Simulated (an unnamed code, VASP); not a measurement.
# How long does PBE0 take for MgLa2Cu2?

The system is a crystal of composition MgLa2Cu2. A run at the PBE0 level (10 atoms, 1×1×3 k mesh) needed 8.1 min in VASP, with 1 MPI rank on an Intel Xeon Platinum 8259CL (Cascade Lake).

Starting cell: 10 atoms, space group P4/mbm, edges of 7.921, 7.921 and 3.963 Å, angles of 90°, 24.86 Å³ per atom. Relaxation of cell and atoms, computed with the unnamed code. Settings: plane waves to 500 eV with PAW (an earlier set); a 4×4×8 k mesh; no spin polarisation; r²SCAN. Result: relaxed volume 24.70 Å³/atom, no gap.

Another cell: 10 atoms, space group P4/mbm, edges of 8.027, 8.027 and 3.961 Å, angles of 90°, 25.52 Å³ per atom. Single point with forces, stress and fields on a grid, computed with VASP 6.6.1. Settings: plane waves to 520 eV with PAW (Cu, La, Mg); a 1×1×3 k mesh; no spin polarisation. PBE0 (PRECFOCK = Fast) took 8.1 min with 1 MPI rank on an Intel Xeon Platinum 8259CL (Cascade Lake). Result: no gap, pressure −1.3 GPa, largest force 0.254 eV/Å.

The time of PBE0 includes a first step with PBE, which took 86 s.

Each step of the PBE0 run was launched with `mpirun -np 1 vasp_std > vasp.out`.

Each time is the wall time of a single run on a host shared with other jobs, which makes it rough. The 1×1×3 mesh is coarse, and a denser one would cost more. The results hold for the settings shown, and need not be converged.
